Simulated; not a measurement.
# The cost of calculations on Mo17CuS35

The system is a supercell of composition Mo17CuS35. A run at the HSE06 level (53 atoms, 1×1×1 shifted k mesh) finished in 68 s, on one NVIDIA H100 GPU and 2 threads of an AMD EPYC 7R13 (Zen 3), building on an earlier run. Every run below took under five minutes.

Cell: 53 atoms, edges of 9.367, 9.367 and 12.083 Å, angles of 90°, 90° and 120°, 17.32 Å³ per atom. Single points with forces, run with an electronic-structure code. Settings: a 1×1×1 shifted k mesh; spin-polarised; total moment held. Hardware for each run: one NVIDIA H100 GPU and 2 threads of an AMD EPYC 7R13 (Zen 3).

| Method | Basis | Gap (eV) | Largest force (eV/Å) | Net moment (μB) | Wall time | Notes |
| --- | --- | --- | --- | --- | --- | --- |
| LDA | PAW (an earlier set), 420 eV | 0.17 | 0.473 | 1.00 | 4.8 s |  |
| PBE | PAW (an earlier set), 550 eV | 0.26 | 0.021 | 1.00 | 3.6 s |  |
| r²SCAN | PAW (an earlier set), 500 eV | 0.42 | 0.302 | 1.00 | 7.2 s |  |
| HSE06 | PAW (an earlier set), 420 eV | – | 0.613 | – | 68 s | started from an earlier run; also populations, field gradients and analysis of states |

No ratio to PBE is drawn for r²SCAN or HSE06, since the runs differ in settings. At one k point in this cell, the results of HSE06 may be off.

Times are wall-clock times, each measured once on a shared host, where other jobs can slow it. Other jobs may have used the GPU too. The program was a development build of December 2026, and later builds may differ in speed. With spin, its times can include a search for a lower state. Gaps lie between the cell's highest filled and lowest empty level on the k mesh. The 1×1×1 mesh is coarse, and a denser one would cost more. The results hold for the settings shown, and need not be converged.
